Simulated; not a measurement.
# Timings for HfHCl2: PBE, CCSDT(Q) and more

HfHCl2 has 4 atoms, and is taken here as neutral and with spin multiplicity 2. A run at the CCSDT(Q)/def2-SVP level (73 basis functions) needed 68 s, on one NVIDIA H100 GPU and 2 threads of an AMD EPYC 7R13 (Zen 3).

Neighbour distances: Hf–Cl 2.33 Å, Hf–H 1.85 Å. Single points, run with an electronic-structure code. Settings: def2-SVP (73 functions); unrestricted; core potential.

| Method | Energy (hartree) | Correlation energy (hartree) | Wall time | Hardware | Notes |
| --- | --- | --- | --- | --- | --- |
| PBE | −968.46176 | – | 5.5 s | 1 thread, AMD EPYC 7R13 (Zen 3) |  |
| r²SCAN | −968.79198 | – | 7.5 s | 1 thread, AMD EPYC 7R13 (Zen 3) |  |
| HF | −966.89454 | – | 2.5 s | 1 thread, AMD EPYC 7R13 (Zen 3) |  |
| B3LYP | −968.87304 | – | 3.9 s | 1 thread, AMD EPYC 7R13 (Zen 3) |  |
| PBE0 | −968.50732 | – | 4.0 s | 1 thread, AMD EPYC 7R13 (Zen 3) |  |
| ωB97M-V | −968.69840 | – | 21 s | 1 thread, AMD EPYC 7R13 (Zen 3) |  |
| B2PLYP | −968.35490 | – | 6.0 s | 1 thread, AMD EPYC 7R13 (Zen 3) | 14 frozen orbitals |
| RPA@PBE | −967.43513 | −0.58113 | 9.0 s | 1 thread, AMD EPYC 7R13 (Zen 3) | 14 frozen orbitals |
| CCSD(T) | −967.27221 | −0.37767 | 17 s | 1 thread, AMD EPYC 7R13 (Zen 3) | 14 frozen orbitals |
| CCSDT(Q) | −967.27374 | −0.37920 | 68 s | 1 × NVIDIA H100 + 2 threads, AMD EPYC 7R13 (Zen 3) | 14 frozen orbitals |

No ratio to PBE is drawn for the higher levels, because of different hardware or searches for a lower state. CCSDT(Q) lies 1.53 millihartree below CCSD(T).

The CCSDT(Q) run was launched with `dft run in.yaml --threads 2 --pin off --events-out ev --progress --plain --max-ram 24576MiB --backend cuda --devices 0, --max-vram 18GiB`.

Each time is the wall time of a single run on a host shared with other jobs, which makes it rough. Other jobs may have used the GPU too. The program was a development build of December 2026, and later builds may differ in speed. Unless noted, its times include a search for a lower state from other starts. The results hold for the settings shown, and need not be converged.
